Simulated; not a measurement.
# AgZnF3: results and run times by method

The system is a periodic cell of composition AgZnF3. A relaxation of cell and atoms at the r²SCAN+rVV10 level (5 atoms, 6×6×6 k mesh) finished in 2.0 min, on 2 threads of an Intel Xeon 6975P-C (Granite Rapids). Every run below took under five minutes.

Starting cell: 5 atoms, edges of 3.992, 3.999 and 3.993 Å, angles of 90.3°, 90° and 89.9°, 12.75 Å³ per atom. Relaxation of cell and atoms, run with an electronic-structure code. Further output: fields on a grid. Settings: plane waves to 500 eV with PAW; a 6×6×6 k mesh; no spin polarisation. r²SCAN+rVV10 took 2.0 min on 2 threads of an Intel Xeon 6975P-C (Granite Rapids). Result: relaxed volume 12.46 Å³/atom, gap 1.94 eV.

Starting cell: 5 atoms, edges of 4.096, 4.097 and 4.099 Å, angles of 90°, 13.76 Å³ per atom. Relaxation of cell and atoms, computed with an electronic-structure code. Settings: plane waves to 420 eV with PAW; a 6×6×6 k mesh; no spin polarisation. PBEsol took 3.7 min on 2 threads of an Intel Xeon 6975P-C (Granite Rapids). Result: relaxed volume 12.75 Å³/atom, gap 1.39 eV.

The r²SCAN+rVV10 run was launched with `dft run input.yaml --threads 2 --pin off --max-ram 2211MiB --backend cpu --events-out ev --progress --plain --runs-dir out`.

Each time is the wall time of a single run on a shared host, where other jobs can slow it. The program was a development build of December 2026, and later builds may differ in speed. Gaps are read on the k mesh, which can miss the band edges. Results belong to these settings; their convergence is not shown here.
